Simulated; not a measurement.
# The cost of calculations on C2S4

C2S4 (SMILES S=C=S.S=[C][S-]) has 6 atoms, and is taken here with a charge of −1 and with spin multiplicity 2. A run at the PBE0-D4/def2-SVPD level (148 basis functions) needed 4.0 min, on 4 threads of an AMD EPYC 9R45 (Zen 5). Every run below took under ten minutes.

Neighbour distances: C–S 1.57 Å. No bond of normal length joins CS2 and CS2, which come within 59.26 Å. Single points, run with an electronic-structure code. Settings: unrestricted. Each run used 4 threads of an AMD EPYC 9R45 (Zen 5).

| Method | Basis | Energy (hartree) | Wall time | Notes |
| --- | --- | --- | --- | --- |
| LDA | def2-TZVPPD | −1662.96848 | 2.6 min |  |
| PBE-D4 | def2-TZVPPD | −1668.36755 | 5.4 min |  |
| r²SCAN-D4 | def2-TZVPPD | −1668.97418 | 6.1 min |  |
| B3LYP-D4 | def2-TZVPPD | −1669.18720 | 8.0 min |  |
| PBE0-D4 | def2-SVPD (148 functions) | −1667.83780 | 4.0 min |  |
| ωB97M-V | def2-TZVPPD | −1668.95771 | 7.1 min |  |
| B2PLYP | def2-TZVPPD | −1668.53211 | 4.5 min | 22 frozen orbitals |

No ratio to PBE-D4/def2-TZVPPD is drawn for the higher levels, because of different settings or searches for a lower state.

The PBE0-D4/def2-SVPD run was launched with `dft run input.yaml --threads 4 --pin off --max-ram 10240MiB --backend cpu --events-out ev --progress --plain --runs-dir out`.

Each time is the wall time of a single run on a shared host, where other jobs can slow it. The program was a development build of December 2026, and later builds may differ in speed. Unless noted, its times include a search for a lower state from other starts. Results belong to these settings; their convergence is not shown here.
